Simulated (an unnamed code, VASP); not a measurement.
# Timings for W9Mo: r²SCAN

The system is a slab of composition W9Mo. A relaxation of the atoms at the r²SCAN level (10 atoms, 12×8×1 k mesh) needed 2.5 min in the unnamed code, on 4 threads of an Intel Xeon 6975P-C (Granite Rapids).

Starting cell: 10 atoms, edges of 3.169, 4.482 and 20.963 Å, angles of 90°. Relaxation of the atoms, computed with the unnamed code. Further output: fields on a grid. Settings: plane waves to 500 eV with PAW (an earlier set); a 12×8×1 k mesh; no spin polarisation. r²SCAN took 2.5 min on 4 threads of an Intel Xeon 6975P-C (Granite Rapids). Result: no gap.

Another structure of this composition: 10 atoms, edges of 3.184, 4.502 and 21.005 Å, angles of 90°. Single point with forces, stress and fields on a grid, run with VASP 6.6.1. Settings: plane waves to 400 eV with PAW (Mo_sv, W_sv); a 12×8×1 k mesh; no spin polarisation; PBE. Result: no gap, largest force 0.030 eV/Å.

The r²SCAN run was launched with `dft run input.yaml --threads 4 --pin off --max-ram 10240MiB --backend cpu --events-out ev --progress --plain --runs-dir out`.

Times are wall-clock times, each measured once on a host shared with other jobs, which makes it rough. The times of the unnamed code are those of a development build of December 2026. The results hold for the settings shown, and need not be converged.
